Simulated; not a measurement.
The cost of calculations on C3H7FS

C3H7FS has 12 atoms, and is taken here with a charge of −1 and with spin multiplicity 2. A run at the B2GP-PLYP/def2-mTZVP level (119 basis functions) finished in 36 s, on 4 threads of an Arm Neoverse V1. Every run below took under a minute.

Neighbour distances include: C–S 1.80 Å, C–F 1.38 Å, C–C 1.51 to 1.52 Å, S–H 1.34 Å. Single points, computed with an electronic-structure code. Settings: unrestricted. Each run used 4 threads of an Arm Neoverse V1.

Method     Basis                       Energy (hartree)  Wall time  Notes
wPBEh      6-31G (63 functions)        −616.00292        1.1 s      no search from other starts
B2GP-PLYP  def2-mTZVP (119 functions)  −616.08755        36 s       9 frozen orbitals; also forces

No ratio is drawn from the two times, since the runs differ in settings.

The B2GP-PLYP/def2-mTZVP run was launched with:
    dft run in.yaml --threads 4 --pin off --events-out ev --progress --plain --max-ram 10444MiB

Each time is the wall time of a single run on a host shared with other jobs, which makes it rough. The program was a development build of December 2026, and later builds may differ in speed. Unless noted, its times include a search for a lower state from other starts. Results belong to these settings; their convergence is not shown here.
